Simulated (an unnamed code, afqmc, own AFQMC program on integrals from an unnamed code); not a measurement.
# YNH3O at 8 levels of theory: results, times and hardware

YNH3O has 6 atoms, and is taken here as neutral and with spin multiplicity 2.

Neighbour distances: Y–O 1.99 Å, Y–N 2.11 Å, O–H 0.96 Å, N–H 1.02 Å. Single points, run with the unnamed code. Settings: unrestricted; core potential.

| Method | Basis | Energy (hartree) | Correlation energy (hartree) | Wall time | Hardware | Notes |
| --- | --- | --- | --- | --- | --- | --- |
| PBE | def2-TZVP (120 functions) | −170.08754 | – | 3.1 s | 1 thread, AMD EPYC 7R13 (Zen 3) |  |
| r²SCAN | def2-TZVP (120 functions) | −170.17679 | – | 8.0 s | 1 thread, AMD EPYC 7R13 (Zen 3) |  |
| B3LYP | def2-TZVP (120 functions) | −170.24869 | – | 4.0 s | 1 thread, AMD EPYC 7R13 (Zen 3) |  |
| PBE0 | def2-TZVP (120 functions) | −170.07135 | – | 4.3 s | 1 thread, AMD EPYC 7R13 (Zen 3) |  |
| ωB97M-V | def2-TZVP (120 functions) | −170.10275 | – | 21 s | 1 thread, AMD EPYC 7R13 (Zen 3) |  |
| B2PLYP | def2-TZVP (120 functions) | −169.99540 | – | 10 s | 1 thread, AMD EPYC 7R13 (Zen 3) | 6 frozen orbitals |
| CCSD(T) | def2-TZVPP (160 functions) | −169.64176 | −0.55042 | 8.0 s | 1 × NVIDIA H100 + 1 thread, AMD EPYC 7R13 (Zen 3) | 6 frozen orbitals |
| CCSD(T) | def2-QZVPP (285 functions) | −169.68728 | −0.58645 | 21 s | 1 × NVIDIA H100 + 1 thread, AMD EPYC 7R13 (Zen 3) | 6 frozen orbitals |

No ratio to PBE/def2-TZVP is drawn for the higher levels, because of different hardware or settings or searches for a lower state.

The geometry is the same as above. Single point, computed with afqmc (an in-house AFQMC program). Settings: def2-TZVP (120 functions); unrestricted; 17 correlated electrons; integrals made beforehand; AFQMC/CISD (phaseless, with the CISD trial state; statistical error 0.23 millihartree) on one NVIDIA H100 GPU and 2 threads of an AMD EPYC 7R13 (Zen 3). Result: energy −169.62477 hartree.

The AFQMC/CISD/def2-TZVP run was launched with `afqmc ham --method phaseless --trial cisd --walkers 1000 --populations 20 --least-time 60 --time-step 0.005 --steps-per-block 50 --equilibration-blocks 40 --max-blocks 4000 --target-error 0.00024 --factor-cut 1e-05 --start spin_pure --seed 1423 --release-times 0.24,0.6,1.2,1.8,2.6 --release-step 0.04 --release-every 4 --taylor-order 6`.

Each time is the wall time of a single run on a shared host, where other jobs can slow it. Other jobs may have used the GPU too. The times of the unnamed code are those of a development build of December 2026. Unless noted, its times include a search for a lower state from other starts. The results hold for the settings shown, and need not be converged.
